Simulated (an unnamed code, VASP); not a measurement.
# K3LuF6 at 2 levels of theory: results, times and hardware

The system is a crystal of composition K3LuF6. A relaxation of cell and atoms at the r²SCAN+rVV10 level (10 atoms, 4×4×4 k mesh) finished in 2.4 min in the unnamed code, on 4 threads of an Intel Xeon at 2.5 GHz (Skylake/Cascade Lake).

Starting cell: 10 atoms, space group R-3, edges of 6.383 Å, angles of 60.7°, 18.68 Å³ per atom. Relaxation of cell and atoms, computed with the unnamed code. Further output: fields on a grid. Settings: plane waves to 500 eV with PAW; a 4×4×4 k mesh; no spin polarisation. r²SCAN+rVV10 took 2.4 min on 4 threads of an Intel Xeon at 2.5 GHz (Skylake/Cascade Lake). Result: relaxed volume 18.21 Å³/atom, gap 5.92 eV.

The cell is the same as at the start above. Single point with forces and stress, run with VASP 6.6.1. Settings: plane waves to 600 eV with PAW (F, K_sv, Lu); a 4×4×4 k mesh; no spin polarisation; PBEsol. Result: gap 5.38 eV, pressure 0.2 GPa, largest force 0.079 eV/Å.

The r²SCAN+rVV10 run was launched with `dft run input.yaml --threads 4 --pin off --max-ram 4608MiB --backend cpu --events-out ev --progress --plain --runs-dir out`.

Times are wall-clock times, each measured once on a host shared with other jobs, which makes it rough. The times of the unnamed code are those of a development build of December 2026. Gaps are read on the k mesh, which can miss the band edges. Results belong to these settings; their convergence is not shown here.
